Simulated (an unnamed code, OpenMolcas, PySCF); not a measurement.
The cost of calculations on C2Si

C2Si has 3 atoms, and is taken here as neutral and with spin multiplicity 3, which need not be its ground state. A run at the full CI/STO-3G level (19 basis functions) needed 6.3 s in the unnamed code, on 1 thread of an Arm Neoverse V2.

Neighbour distances: Si–C 1.78 Å, C–C 1.26 Å. Single points, run with the unnamed code. Settings: STO-3G (19 functions); unrestricted. Hardware for each run: 1 thread of an Arm Neoverse V2.

Method    Energy (hartree)  Correlation energy (hartree)  Wall time  Notes
PBE       −360.86176        –                             15 s
revPBE    −361.04732        –                             18 s
r²SCAN    −361.05673        –                             29 s
HF        −360.18354        –                             0.65 s
HSE06     −360.89707        –                             31 s
PBE0      −360.90710        –                             4.2 s
ωB97M-V   −361.13100        –                             56 s
B2PLYP    −360.87238        –                             53 s       7 frozen orbitals
MP2       −360.27573        −0.09219                      0.85 s     7 frozen orbitals
RPA@PBE   −360.40123        −0.28798                      19 s       7 frozen orbitals
CCSD(T)   −360.33695        −0.15341                      1.0 s      7 frozen orbitals
CCSDT     −360.33763        −0.15409                      1.8 s      7 frozen orbitals
CCSDT(Q)  −360.33892        −0.15538                      3.3 s      7 frozen orbitals
CCSDTQ    −360.33962        −0.15608                      56 s       7 frozen orbitals
full CI   −360.33977        –                             6.3 s      7 frozen orbitals

No ratio to PBE is drawn for the higher levels, because of different settings or searches for a lower state. ⟨S²⟩ of the unrestricted determinant reaches 2.70, against 2.00 for a pure spin state. CCSDTQ lies 2.67 millihartree below CCSD(T). The T1 diagnostic reaches 0.077, so coupled cluster is less dependable here than usual.

The geometry is the same as above. Single points, computed with PySCF 2.14.0. Settings: STO-6G (19 functions); unrestricted. Each run used 1 thread of an Arm Neoverse V2.

Method   Energy (hartree)  Correlation energy (hartree)  Dipole (D)  Notes
PBE      −363.91025        –                             1.85
r²SCAN   −364.10951        –                             1.33
B3LYP    −364.16136        –                             1.48
B2PLYP   −363.91272        –                             –           7 frozen orbitals
MP2      −363.29995        −0.09102                      –           7 frozen orbitals
CISD     −363.33862        −0.12969                      –           7 frozen orbitals
CCSD(T)  −363.36214        −0.15321                      –           7 frozen orbitals
CCSDT    −363.36282        −0.15388                      –           7 frozen orbitals

⟨S²⟩ of the unrestricted determinant reaches 2.72, against 2.00 for a pure spin state. CCSDT lies 0.68 millihartree below CCSD(T). The T1 diagnostic reaches 0.076, so coupled cluster is less dependable here than usual.

The geometry is the same as above. Single points, run with OpenMolcas 26.06. Settings: STO-3G (19 functions). Hardware for each run: 1 thread of an Arm Neoverse V1.

Method   Energy (hartree)  Dipole (D)  Notes
PBE      −360.86176        1.78        unrestricted
r²SCAN   −361.05677        1.28        unrestricted
HF       −360.18354        0.52        unrestricted
PBE0     −360.90710        1.16        unrestricted
CCSD(T)  −360.33636        –           7 frozen orbitals; restricted open-shell

⟨S²⟩ of the unrestricted determinant reaches 2.70, against 2.00 for a pure spin state.

The full CI/STO-3G run was launched with:
    dft run in.yaml --threads 1 --pin off --max-ram 2610MiB --events-out events.jsonl --progress --plain --runs-dir runs

Times are wall-clock times, each measured once on a host shared with other jobs, which makes it rough. The unnamed code was a development build of December 2026, and later builds may differ in speed. Unless noted, its times include a search for a lower state from other starts. The results hold for the settings shown, and need not be converged.
